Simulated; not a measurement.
# SnAsH4F: results and run times by method

SnAsH4F (SMILES [F][SnH2][AsH2]) has 7 atoms, and is taken here as neutral and with spin multiplicity 1. A run at the CCSD(T)/def2-TZVPP level (185 basis functions) took 2.4 min, on 2 threads of an Intel Xeon Platinum 8259CL (Cascade Lake). Every run below took under five minutes.

Neighbour distances: Sn–As 2.59 Å, Sn–F 1.93 Å, Sn–H 1.71 Å, As–H 1.52 to 1.53 Å. Single points, computed with an electronic-structure code. Settings: core potential. Each run used 2 threads of an Intel Xeon Platinum 8259CL (Cascade Lake).

| Method | Basis | Energy (hartree) | Correlation energy (hartree) | HOMO–LUMO gap (eV) | Dipole (D) | Wall time | Notes |
| --- | --- | --- | --- | --- | --- | --- | --- |
| LDA | def2-TZVPP (185 functions) | −2548.20139 | – | 4.97 | – | 2.5 s |  |
| BLYP-D4 | def2-TZVPP (185 functions) | −2552.48809 | – | 4.94 | – | 4.7 s |  |
| B97M-V | def2-TZVPP (185 functions) | −2552.05337 | – | 5.56 | – | 14 s |  |
| r²SCAN-D4 | def2-TZVPP (185 functions) | −2552.52908 | – | 5.53 | 2.86 | 8.5 s | also forces |
| HSE06-D4 | def2-TZVPP (185 functions) | −2552.13200 | – | 6.17 | – | 7.5 s |  |
| PBE0-D4 | def2-TZVPP (185 functions) | −2552.13672 | – | 6.92 | – | 6.0 s |  |
| r²SCAN0-D4 | def2-TZVPP (185 functions) | −2552.47237 | – | 7.21 | – | 9.0 s |  |
| PBE-QIDH | def2-TZVPP (185 functions) | −2551.60145 | – | – | – | 12 s | 14 frozen orbitals |
| MP2 | def2-QZVPP (348 functions) | −2550.82265 | −1.37802 | – | – | 31 s | 14 frozen orbitals |
| RPA@PBE | def2-TZVPP (185 functions) | −2550.62884 | −1.29901 | – | – | 6.5 s | 14 frozen orbitals |
| CCSD(T) | def2-TZVPP (185 functions) | −2550.28881 | −0.89714 | – | – | 2.4 min | 14 frozen orbitals |

At the same numerical settings on the same kind of machine, PBE-QIDH/def2-TZVPP took about 4.7 times as long as LDA/def2-TZVPP, RPA@PBE/def2-TZVPP about 2.6 times and CCSD(T)/def2-TZVPP about 58 times. No ratio to LDA/def2-TZVPP is drawn for r²SCAN-D4/def2-TZVPP or MP2/def2-QZVPP, since the runs differ in settings.

The CCSD(T)/def2-TZVPP run was launched with `dft run in.yaml --threads 2 --pin off --events-out ev --progress --plain --max-ram 4352MiB`.

Each time is the wall time of a single run on a host shared with other jobs, which makes it rough. The times of the program are those of a development build of December 2026. Unless noted, its times include a search for a lower state from other starts. The results hold for the settings shown, and need not be converged.
